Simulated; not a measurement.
# Au2Ag at 2 levels of theory: results, times and hardware

Au2Ag has 3 atoms, and is taken here with a charge of −1 and with spin multiplicity 3, which need not be its ground state. A geometry optimisation at the PBE0-D4/def2-TZVPD level (126 basis functions) took 42 s, on 4 threads of an Arm Neoverse V2.

Neighbour distances at the start: Au–Ag 2.62 Å. Geometry optimisation, run with an electronic-structure code. Settings: def2-TZVPD (126 functions); unrestricted; no search from other starts; core potential. PBE0-D4 took 42 s on 4 threads of an Arm Neoverse V2. Result: energy −418.55268 hartree.

The geometry is the same as at the start above. Single point with forces, computed with an electronic-structure code. Settings: def2-TZVPD (126 functions); unrestricted; no search from other starts; core potential. r²SCAN50-D4 took 18 s on 4 threads of an Arm Neoverse V2. Result: energy −418.35780 hartree.

The PBE0-D4 run was launched with `dft run in.yaml --threads 4 --pin off --events-out ev --progress --plain --max-ram 3916MiB`.

Times are wall-clock times, each measured once on a host shared with other jobs, which makes it rough. The times of the program are those of a development build of December 2026. Results belong to these settings; their convergence is not shown here.
